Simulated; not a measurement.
# B2Si2H8: results and run times by method

B2Si2H8 (SMILES B[BH-]([SiH2+])[SiH3]) has 12 atoms, and is taken here as neutral and with spin multiplicity 1. A run at the r²SCAN-D4/def2-SVP level (104 basis functions) took 0.94 s, on 2 threads of an Intel Xeon 6975P-C (Granite Rapids).

Neighbour distances: B–Si 1.90 to 2.03 Å, B–B 1.66 Å, Si–H 1.47 to 1.48 Å, B–H 1.18 to 1.20 Å. Single points, computed with an electronic-structure code. Hardware for each run: 2 threads of an Intel Xeon 6975P-C (Granite Rapids).
- r²SCAN-D4 (def2-SVP, 104 functions; no search from other starts): 0.94 s; energy −633.08270 hartree, HOMO–LUMO gap 3.07 eV
- HF (STO-3G, 36 functions): 0.12 s; energy −624.51346 hartree

No ratio is drawn from the two times, since the runs differ in settings.

The r²SCAN-D4/def2-SVP run was launched with `dft run input.yaml --threads 2 --pin off --max-ram 4350MiB --events-out events.jsonl --progress --plain --runs-dir runs`.

Each time is the wall time of a single run on a shared host, where other jobs can slow it. The times of the program are those of a development build of December 2026. Unless noted, its times include a search for a lower state from other starts. The results hold for the settings shown, and need not be converged.
